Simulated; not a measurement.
# What PBE and HSE06 cost for W18CS36

The system is a supercell of composition W18CS36 with a charge of −1 per cell. A run at the HSE06 level (55 atoms, 1×1×1 shifted k mesh) took 4.2 min, on 8 threads of an Intel Xeon 6975P-C (Granite Rapids), building on an earlier run. Every run below took under five minutes.

Cell: 55 atoms, edges of 9.381, 9.381 and 12.165 Å, angles of 90°, 90° and 120°, 16.86 Å³ per atom. Single points with forces, run with an electronic-structure code. Settings: a 1×1×1 shifted k mesh; spin-polarised; total moment held. Each run used 8 threads of an Intel Xeon 6975P-C (Granite Rapids).

| Method | Basis | Gap (eV) | Largest force (eV/Å) | Net moment (μB) | Wall time | Notes |
| --- | --- | --- | --- | --- | --- | --- |
| PBE | PAW (an earlier set), 550 eV | 0.13 | 0.021 | 1.00 | 16 s |  |
| r²SCAN | PAW (an earlier set), 500 eV | 0.23 | 0.348 | 1.00 | 29 s |  |
| HSE06 | PAW (an earlier set), 420 eV | – | 0.545 | – | 4.2 min | started from an earlier run; also populations, field gradients and analysis of states |

No ratio to PBE is drawn for r²SCAN or HSE06, since the runs differ in settings. At one k point in this cell, the results of HSE06 may be off.

The HSE06 run was launched with `dft run input.yaml --threads 8 --pin off --max-ram 18841MiB --backend cpu --events-out ev --progress --plain --runs-dir out`.

Times are wall-clock times, each measured once on a shared host, where other jobs can slow it. The times of the program are those of a development build of December 2026. With spin, its times can include a search for a lower state. Gaps lie between the cell's highest filled and lowest empty level on the k mesh. The 1×1×1 mesh is coarse, and a denser one would cost more. Results belong to these settings; their convergence is not shown here.
